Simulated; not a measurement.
# How long does CCSD(T) take for Si2H4O?

Si2H4O has 7 atoms, and is taken here as neutral and with spin multiplicity 1. A run at the CCSD(T)/def2-TZVPP level (171 basis functions) took 28 s, on 2 threads of an Arm Neoverse V1.

Neighbour distances: Si–Si 2.11 Å, Si–O 2.15 Å, Si–H 1.49 to 1.61 Å, O–H 0.96 to 0.97 Å. Single points, run with an electronic-structure code. Settings: def2-TZVPP (171 functions). Hardware for each run: 2 threads of an Arm Neoverse V1.
- PBE-D4: 1.8 s; energy −656.20382 hartree
- r²SCAN-D4: 4.3 s; energy −656.48057 hartree
- B3LYP-D4: 2.8 s; energy −656.62220 hartree
- PBE0-D4: 2.8 s; energy −656.25029 hartree, HOMO–LUMO gap 4.46 eV
- ωB97M-V: 8.5 s; energy −656.49750 hartree
- CCSD(T) (11 frozen orbitals): 28 s; energy −655.54744 hartree, correlation energy −0.55788 hartree

With matching settings and hardware, r²SCAN-D4 took about 2.4 times as long as PBE-D4, ωB97M-V about 4.8 times and CCSD(T) about 16 times.

The CCSD(T) run was launched with `dft run in.yaml --threads 2 --pin off --events-out ev --progress --plain --max-ram 4352MiB`.

Each time is the wall time of a single run on a shared host, where other jobs can slow it. The program was a development build of December 2026, and later builds may differ in speed. Unless noted, its times include a search for a lower state from other starts. Results belong to these settings; their convergence is not shown here.
